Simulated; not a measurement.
# How long does CCSD(T) take for CH3GaP?

CH3GaP has 6 atoms, and is taken here with a charge of +1 and with spin multiplicity 1. A run at the CCSD(T)/def2-TZVPP level (163 basis functions) finished in 20 s, on 2 threads of an Intel Xeon Platinum 8375C (Ice Lake).

Neighbour distances: C–P 1.66 Å, P–H 1.42 Å, C–H 1.10 Å. No bond of normal length joins CH3P and Ga, which come within 2.86 Å. Single points, computed with an electronic-structure code. Each one ran with 2 threads of an Intel Xeon Platinum 8375C (Ice Lake).
- PBE0 (def2-TZVPD, 161 functions; also forces): 3.6 s; energy −2305.42852 hartree, HOMO–LUMO gap 5.33 eV
- CCSD(T) (def2-TZVPP, 163 functions; 15 frozen orbitals): 20 s; energy −2303.92409 hartree, correlation energy −0.54567 hartree

No ratio is drawn from the two times, since the runs differ in settings.

Another geometry was used too. Neighbour distances: C–P 1.69 Å, P–H 1.41 Å, C–H 1.08 to 1.09 Å. No bond of normal length joins CH3P and Ga, which come within 2.64 Å. Single point, computed with an electronic-structure code. Settings: def2-SVP (79 functions); no search from other starts. r²SCAN-D4 took 0.89 s on 2 threads of an Intel Xeon Platinum 8375C (Ice Lake). Result: energy −2305.37480 hartree, HOMO–LUMO gap 3.24 eV.

The CCSD(T)/def2-TZVPP run was launched with `dft run input.yaml --threads 2 --pin off --max-ram 4350MiB --events-out events.jsonl --progress --plain --runs-dir runs`.

Each time is the wall time of a single run on a host shared with other jobs, which makes it rough. The times of the program are those of a development build of December 2026. Unless noted, its times include a search for a lower state from other starts. The results hold for the settings shown, and need not be converged.
